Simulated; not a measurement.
# CH2FNSn: results and run times by method

CH2FNSn has 6 atoms, and is taken here with a charge of +1 and with spin multiplicity 2. A run at the CCSD(T)/def2-QZVPP level (313 basis functions) needed 33 s, on one NVIDIA H100 GPU and 2 threads of an AMD EPYC 7R13 (Zen 3). Every run below took under a minute.

Neighbour distances: Sn–F 1.91 Å, Sn–C 2.10 Å, C–N 1.15 Å, Sn–H 1.69 Å. Single points, run with an electronic-structure code. Settings: unrestricted; core potential.

| Method | Basis | Energy (hartree) | Correlation energy (hartree) | Wall time | Hardware | Notes |
| --- | --- | --- | --- | --- | --- | --- |
| PBE-D4 | def2-TZVPP (171 functions) | −407.64776 | – | 15 s | 2 threads, AMD EPYC 7R13 (Zen 3) |  |
| r²SCAN-D4 | def2-TZVPP (171 functions) | −407.83467 | – | 28 s | 2 threads, AMD EPYC 7R13 (Zen 3) |  |
| B3LYP-D4 | def2-TZVPP (171 functions) | −407.92059 | – | 14 s | 2 threads, AMD EPYC 7R13 (Zen 3) |  |
| PBE0-D4 | def2-TZVPP (171 functions) | −407.63494 | – | 11 s | 2 threads, AMD EPYC 7R13 (Zen 3) |  |
| ωB97M-V | def2-TZVPP (171 functions) | −407.72441 | – | 40 s | 2 threads, AMD EPYC 7R13 (Zen 3) |  |
| B2PLYP | def2-TZVPP (171 functions) | −407.49242 | – | 35 s | 2 threads, AMD EPYC 7R13 (Zen 3) | 7 frozen orbitals |
| CCSD(T) | def2-TZVPP (171 functions) | −406.84288 | −0.89400 | 12 s | 1 × NVIDIA H100 + 2 threads, AMD EPYC 7R13 (Zen 3) | 7 frozen orbitals |
| CCSD(T) | def2-QZVPP (313 functions) | −407.08560 | −1.12501 | 33 s | 1 × NVIDIA H100 + 2 threads, AMD EPYC 7R13 (Zen 3) | 7 frozen orbitals |

No ratio to PBE-D4/def2-TZVPP is drawn for the higher levels, because of different hardware or settings or searches for a lower state. The T1 diagnostic reaches 0.049, so coupled cluster is less dependable here than usual.

The CCSD(T)/def2-QZVPP run was launched with `dft run in.yaml --threads 2 --pin off --events-out ev --progress --plain --max-ram 22528MiB --backend cuda --devices 0, --max-vram 18GiB`.

Times are wall-clock times, each measured once on a shared host, where other jobs can slow it. Other jobs may have used the GPU too. The program was a development build of December 2026, and later builds may differ in speed. Unless noted, its times include a search for a lower state from other starts. Results belong to these settings; their convergence is not shown here.
